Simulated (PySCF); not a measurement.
# The cost of calculations on C6H9NS

C6H9NS (SMILES CCCc1ccns1) has 17 atoms, and is taken here as neutral and with spin multiplicity 1. An NMR calculation at the PBE0/pcSseg-1 level (188 basis functions) needed 28 s in PySCF, on 1 thread of an Arm Neoverse V2.

Neighbour distances include: N–S 1.63 Å, C–S 1.73 Å, C–N 1.31 Å, C–C 1.37 to 1.54 Å. NMR calculations with field gradients, computed with PySCF 2.14.0 (with in-house routines). Settings: density fitting. Each run used 1 thread of an Arm Neoverse V2.

| Method | Basis | Mean C shielding (ppm) | Mean H shielding (ppm) | HOMO–LUMO gap (eV) | Wall time | Notes |
| --- | --- | --- | --- | --- | --- | --- |
| B97-2 | def2-SVP (161 functions) | 110.8 | 29.04 | 6.45 | 16 s |  |
| PBE0 | pcSseg-1 (188 functions) | 96.1 | 28.68 | 6.69 | 28 s | also fields on a grid |

No cost ratio is given, since the runs differ in settings.

Each time is the wall time of a single run on a shared host, where other jobs can slow it. Results belong to these settings; their convergence is not shown here.
